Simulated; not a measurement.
# What r²SCAN and CCSD(T) cost for Ga2H3OF

Ga2H3OF (SMILES [F][GaH][O][GaH2]) has 7 atoms, and is taken here as neutral and with spin multiplicity 1. A run at the CCSD(T)/def2-SVP level (107 basis functions) took 6.3 s, on 2 threads of an Intel Xeon 6975P-C (Granite Rapids). Every run below took under ten seconds.

Neighbour distances: Ga–F 1.76 Å, Ga–O 1.76 to 1.79 Å, Ga–H 1.54 to 1.56 Å. Single points, run with an electronic-structure code. Each one ran with 2 threads of an Intel Xeon 6975P-C (Granite Rapids).
- PBE0 (def2-TZVPD, 215 functions; also forces): 4.8 s; energy −4026.05580 hartree, HOMO–LUMO gap 6.95 eV, dipole 1.47 D
- MP2 (def2-TZVPP, 200 functions; 20 frozen orbitals): 2.9 s; energy −4023.66198 hartree, correlation energy −0.94573 hartree
- CCSD(T) (def2-SVP, 107 functions; 20 frozen orbitals): 6.3 s; energy −4022.81291 hartree, correlation energy −0.81779 hartree

No ratio to PBE0/def2-TZVPD is drawn for MP2/def2-TZVPP or CCSD(T)/def2-SVP, since the runs differ in settings.

Another geometry was used too. Neighbour distances: Ga–F 1.74 Å, Ga–O 1.74 to 1.75 Å, Ga–H 1.51 to 1.55 Å. Single point, run with an electronic-structure code. Settings: def2-SVP (107 functions); no search from other starts. r²SCAN-D4 took 1.0 s on 2 threads of an Intel Xeon 6975P-C (Granite Rapids). Result: energy −4025.93078 hartree, HOMO–LUMO gap 5.39 eV.

The CCSD(T)/def2-SVP run was launched with `dft run input.yaml --threads 2 --pin off --max-ram 4350MiB --events-out events.jsonl --progress --plain --runs-dir runs`.

Each time is the wall time of a single run on a shared host, where other jobs can slow it. The program was a development build of December 2026, and later builds may differ in speed. Unless noted, its times include a search for a lower state from other starts. The results hold for the settings shown, and need not be converged.
